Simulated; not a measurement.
# The cost of calculations on C2H9BrSi2

C2H9BrSi2 (SMILES [SiH3]C[SiH2]CBr) has 14 atoms, and is taken here as neutral and with spin multiplicity 1. A run at the CCSD(T)/def2-SVP level (141 basis functions) finished in 29 s, on 2 threads of an Intel Xeon Platinum 8259CL (Cascade Lake).

Neighbour distances: C–Br 1.96 Å, Si–C 1.88 to 1.89 Å, Si–H 1.49 to 1.50 Å, C–H 1.10 to 1.11 Å. Single points, computed with an electronic-structure code. Each one ran with 2 threads of an Intel Xeon Platinum 8259CL (Cascade Lake).
- MP2 (def2-TZVPP, 320 functions; 21 frozen orbitals): 16 s; energy −3232.20692 hartree, correlation energy −0.88479 hartree
- CCSD(T) (def2-SVP, 141 functions; 21 frozen orbitals): 29 s; energy −3231.52265 hartree, correlation energy −0.81092 hartree

No cost ratio is given, since the runs differ in settings.

Another geometry was used too. Neighbour distances: C–Br 1.95 Å, Si–C 1.89 to 1.91 Å, Si–H 1.46 to 1.47 Å, C–H 1.09 Å. Single point, run with an electronic-structure code. Settings: def2-SVP (141 functions); no search from other starts. r²SCAN-D4 took 3.3 s on 2 threads of an Intel Xeon Platinum 8259CL (Cascade Lake). Result: energy −3234.10723 hartree, HOMO–LUMO gap 5.70 eV.

The CCSD(T)/def2-SVP run was launched with `dft run input.yaml --threads 2 --pin off --max-ram 5220MiB --events-out events.jsonl --progress --plain --runs-dir runs`.

Times are wall-clock times, each measured once on a shared host, where other jobs can slow it. The times of the program are those of a development build of December 2026. Unless noted, its times include a search for a lower state from other starts. Results belong to these settings; their convergence is not shown here.
